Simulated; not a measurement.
# C2H5Cl3NNb at 4 levels of theory: results, times and hardware

C2H5Cl3NNb has 12 atoms, and is taken here with a charge of +1 and with spin multiplicity 2. A run at the CCSD(T)/def2-SVP level (152 basis functions) took 3.4 min, on 4 threads of an Arm Neoverse V2, building on an earlier run.

Neighbour distances include: Nb–Cl 2.31 Å, Nb–N 1.73 Å, C–N 1.43 Å, C–C 1.53 Å. Single points, computed with an electronic-structure code. Settings: unrestricted; no search from other starts; core potential. Each run used 4 threads of an Arm Neoverse V2.
- PBE-D4 (def2-TZVP, 274 functions; started from an earlier run): 17 s; energy −1570.86078 hartree
- r²SCAN-D4 (def2-TZVP, 274 functions; started from an earlier run): 61 s; energy −1571.42010 hartree
- PBE0-D4 (def2-TZVP, 274 functions): 36 s; energy −1570.91944 hartree
- CCSD(T) (def2-SVP, 152 functions; 18 frozen orbitals; started from an earlier run): 3.4 min; energy −1568.55357 hartree, correlation energy −1.25210 hartree

No ratio to PBE-D4/def2-TZVP is drawn for r²SCAN-D4/def2-TZVP, PBE0-D4/def2-TZVP or CCSD(T)/def2-SVP, because of different settings or a start from an earlier run.

The CCSD(T)/def2-SVP run was launched with `dft run in.yaml --threads 4 --pin off --events-out ev --progress --plain --max-ram 8704MiB`.

Times are wall-clock times, each measured once on a host shared with other jobs, which makes it rough. The times of the program are those of a development build of December 2026. Results belong to these settings; their convergence is not shown here.
